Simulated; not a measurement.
# Timings for CH4FN: r²SCAN and CCSD(T)

CH4FN (SMILES [NH3+][CH-]F) has 7 atoms, and is taken here as neutral and with spin multiplicity 3, which need not be its ground state. A run at the CCSD(T)/def2-TZVPP level (149 basis functions) finished in 84 s, on 2 threads of an Arm Neoverse V1.

Neighbour distances: C–F 1.33 Å, C–N 1.45 Å, N–H 1.07 to 1.09 Å, C–H 1.08 Å. Single point, computed with an electronic-structure code. Settings: def2-TZVPP (149 functions); unrestricted. CCSD(T) (3 frozen orbitals) took 84 s on 2 threads of an Arm Neoverse V1. Result: energy −194.63599 hartree, correlation energy −0.66709 hartree.

Another geometry was used too. Neighbour distances: C–F 1.42 Å, C–N 1.57 Å, N–H 1.02 to 1.03 Å, C–H 1.12 Å. Single point, computed with an electronic-structure code. Settings: def2-SVP (62 functions); unrestricted; no search from other starts. r²SCAN-D4 took 1.5 s on 2 threads of an Arm Neoverse V1. Result: energy −194.60765 hartree.

The CCSD(T)/def2-TZVPP run was launched with `dft run input.yaml --threads 2 --pin off --max-ram 4350MiB --events-out events.jsonl --progress --plain --runs-dir runs`.

Each time is the wall time of a single run on a shared host, where other jobs can slow it. The times of the program are those of a development build of December 2026. Unless noted, its times include a search for a lower state from other starts. Results belong to these settings; their convergence is not shown here.
